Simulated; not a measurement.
CH2F2OSi: results and run times by method

CH2F2OSi has 7 atoms, and is taken here with a charge of +1 and with spin multiplicity 2. A run at the r²SCAN-D4/def2-SVP level (84 basis functions) needed 1.2 s, on 2 threads of an Intel Xeon 6975P-C (Granite Rapids). Every run below took under ten seconds.

Neighbour distances: Si–F 1.57 Å, C–O 1.14 Å, Si–H 1.42 Å, C–H 1.08 Å. No bond of normal length joins CHO and SiHF2, which come within 8.69 Å. Single points, run with an electronic-structure code. Settings: unrestricted. Each run used 2 threads of an Intel Xeon 6975P-C (Granite Rapids).

Method     Basis                    Energy (hartree)  Wall time  Notes
r²SCAN-D4  def2-SVP (84 functions)  −602.89229        1.2 s      no search from other starts
HF         STO-3G (31 functions)    −593.75336        0.26 s

No ratio is drawn from the two times, since the runs differ in settings.

The r²SCAN-D4/def2-SVP run was launched with:
    dft run input.yaml --threads 2 --pin off --max-ram 4350MiB --events-out events.jsonl --progress --plain --runs-dir runs

Each time is the wall time of a single run on a shared host, where other jobs can slow it. The times of the program are those of a development build of December 2026. Unless noted, its times include a search for a lower state from other starts. The results hold for the settings shown, and need not be converged.
